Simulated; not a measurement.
# Pt2Si at 3 levels of theory: results, times and hardware

Pt2Si has 3 atoms, and is taken here with a charge of −1 and with spin multiplicity 2. A run at the PBE0-D4/def2-TZVPD level (129 basis functions) needed 12 s, on 4 threads of an Arm Neoverse V1. Every run below took under a minute.

Neighbour distances: Pt–Si 2.07 Å. Single points, computed with an electronic-structure code. Settings: def2-TZVPD (129 functions); unrestricted; core potential. Hardware for each run: 4 threads of an Arm Neoverse V1.
- PBE-D4 (no search from other starts; started from an earlier run): 2.3 s; energy −528.26484 hartree
- r²SCAN-D4 (no search from other starts; started from an earlier run): 7.5 s; energy −528.37948 hartree
- PBE0-D4: 12 s; energy −528.15271 hartree

No ratio to PBE-D4 is drawn for r²SCAN-D4 or PBE0-D4, because of different settings or a start from an earlier run. The highest filled level lies above zero in at least one run, where the extra charge is then held only by the finite basis.

The PBE0-D4 run was launched with `dft run in.yaml --threads 4 --pin off --events-out ev --progress --plain --max-ram 3916MiB`.

Each time is the wall time of a single run on a shared host, where other jobs can slow it. The program was a development build of December 2026, and later builds may differ in speed. Unless noted, its times include a search for a lower state from other starts. The results hold for the settings shown, and need not be converged.
